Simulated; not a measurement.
# How long does PBE0 take for C4H8N2?

C4H8N2 (SMILES C=CC=C(N)N) has 14 atoms, and is taken here as neutral and with spin multiplicity 3, which need not be its ground state. A run at the PBE0/def2-SVPD level (184 basis functions) needed 17 s, on 2 threads of an Intel Xeon at 2.5 GHz (Skylake/Cascade Lake). Every run below took under a minute.

Neighbour distances: C–N 1.39 Å, C–C 1.35 to 1.44 Å, N–H 1.01 to 1.02 Å, C–H 1.09 to 1.10 Å. Single point, computed with an electronic-structure code. Settings: def2-SVPD (184 functions); unrestricted. PBE0 took 17 s on 2 threads of an Intel Xeon at 2.5 GHz (Skylake/Cascade Lake). Result: energy −266.12021 hartree.

Another geometry was used too. Neighbour distances: C–N 1.39 Å, C–C 1.33 to 1.43 Å, N–H 1.01 Å, C–H 1.08 Å. Single point, run with an electronic-structure code. Settings: def2-SVP (124 functions); unrestricted; no search from other starts. r²SCAN-D4 took 8.7 s on 2 threads of an Intel Xeon at 2.5 GHz (Skylake/Cascade Lake). Result: energy −266.25186 hartree.

The PBE0/def2-SVPD run was launched with `dft run input.yaml --threads 2 --pin off --max-ram 5220MiB --events-out events.jsonl --progress --plain --runs-dir runs`.

Times are wall-clock times, each measured once on a shared host, where other jobs can slow it. The times of the program are those of a development build of December 2026. Unless noted, its times include a search for a lower state from other starts. Results belong to these settings; their convergence is not shown here.
